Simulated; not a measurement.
# What PBE and PBE0 cost for C2H2O4

C2H2O4 (SMILES O=C(O)[C]([O-])O) has 8 atoms, and is taken here with a charge of −1 and with spin multiplicity 2. A run at the PBE0-D4/def2-SVPD level (148 basis functions) finished in 2.5 s, on 4 threads of an Arm Neoverse V2. Every run below took under a minute.

Neighbour distances: C–O 1.23 to 1.39 Å, C–C 1.43 Å, O–H 0.96 to 0.97 Å. Single points, run with an electronic-structure code. Settings: unrestricted. Hardware for each run: 4 threads of an Arm Neoverse V2.

| Method | Basis | Energy (hartree) | Wall time | Notes |
| --- | --- | --- | --- | --- |
| LDA | def2-TZVPPD | −375.72611 | 3.5 s |  |
| PBE-D4 | def2-TZVPPD | −378.14610 | 6.1 s |  |
| r²SCAN-D4 | def2-TZVPPD | −378.34845 | 11 s |  |
| B3LYP-D4 | def2-TZVPPD | −378.53985 | 6.6 s |  |
| PBE0-D4 | def2-SVPD (148 functions) | −377.71526 | 2.5 s |  |
| ωB97M-V | def2-TZVPPD | −378.42517 | 18 s |  |
| B2PLYP | def2-TZVPPD | −378.27573 | 11 s | 6 frozen orbitals |

No ratio to PBE-D4/def2-TZVPPD is drawn for the higher levels, because of different settings or searches for a lower state.

The PBE0-D4/def2-SVPD run was launched with `dft run input.yaml --threads 4 --pin off --max-ram 10240MiB --backend cpu --events-out ev --progress --plain --runs-dir out`.

Times are wall-clock times, each measured once on a shared host, where other jobs can slow it. The times of the program are those of a development build of December 2026. Unless noted, its times include a search for a lower state from other starts. Results belong to these settings; their convergence is not shown here.
